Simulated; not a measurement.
How long does CCSD(T) take for CH10GeOSi2?

CH10GeOSi2 (SMILES [CH3][GeH2][SiH2]O[SiH3]) has 15 atoms, and is taken here as neutral and with spin multiplicity 1. A run at the CCSD(T)/def2-SVP level (146 basis functions) took 26 s, on 4 threads of an Arm Neoverse V1. Every run below took under a minute.

Neighbour distances include: Ge–Si 2.40 Å, Ge–C 1.98 Å, Si–O 1.66 to 1.67 Å, Ge–H 1.55 Å. Single points, run with an electronic-structure code. Each one ran with 4 threads of an Arm Neoverse V1.

Method   Basis                       Energy (hartree)  Correlation energy (hartree)  Wall time  Notes
MP2      def2-TZVPP (334 functions)  −2772.87996       −0.92723                      8.1 s      21 frozen orbitals
CCSD(T)  def2-SVP (146 functions)    −2772.18174       −0.84777                      26 s       21 frozen orbitals

No ratio is drawn from the two times, since the runs differ in settings.

Another geometry was used too. Neighbour distances include: Ge–Si 2.34 Å, Ge–C 1.97 Å, Si–O 1.62 Å, Ge–H 1.52 Å. Single point, computed with an electronic-structure code. Settings: def2-SVP (146 functions); no search from other starts. r²SCAN-D4 took 2.2 s on 4 threads of an Arm Neoverse V1. Result: energy −2774.73887 hartree.

The CCSD(T)/def2-SVP run was launched with:
    dft run input.yaml --threads 4 --pin off --max-ram 7830MiB --events-out events.jsonl --progress --plain --runs-dir runs

Times are wall-clock times, each measured once on a shared host, where other jobs can slow it. The times of the program are those of a development build of December 2026. Unless noted, its times include a search for a lower state from other starts. The results hold for the settings shown, and need not be converged.
